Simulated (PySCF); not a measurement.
# C10H19N at 2 levels of theory: results, times and hardware

C10H19N (SMILES CC(C)CC(C#N)CC(C)C) has 30 atoms, and is taken here as neutral and with spin multiplicity 1. An NMR calculation at the HSE06/cc-pVDZ level (249 basis functions) took 2.3 min in PySCF, on 1 thread of an Arm Neoverse V1. Every run below took under five minutes.

Neighbour distances: C–N 1.14 Å, C–C 1.44 to 1.54 Å, C–H 1.09 to 1.10 Å. NMR calculations, computed with PySCF 2.14.0 (with in-house routines). Settings: density fitting. Each one ran with 1 thread of an Arm Neoverse V1.

| Method | Basis | Mean C shielding (ppm) | Mean H shielding (ppm) | HOMO–LUMO gap (eV) | Wall time | Notes |
| --- | --- | --- | --- | --- | --- | --- |
| HSE06 | cc-pVDZ (249 functions) | 158.5 | 30.52 | 8.79 | 2.3 min |  |
| mPW1PW91 | 6-31G* (192 functions) | 158.7 | 31.06 | 9.81 | 50 s | also field gradients |

No cost ratio is given, since the runs differ in settings.

Times are wall-clock times, each measured once on a shared host, where other jobs can slow it. The results hold for the settings shown, and need not be converged.
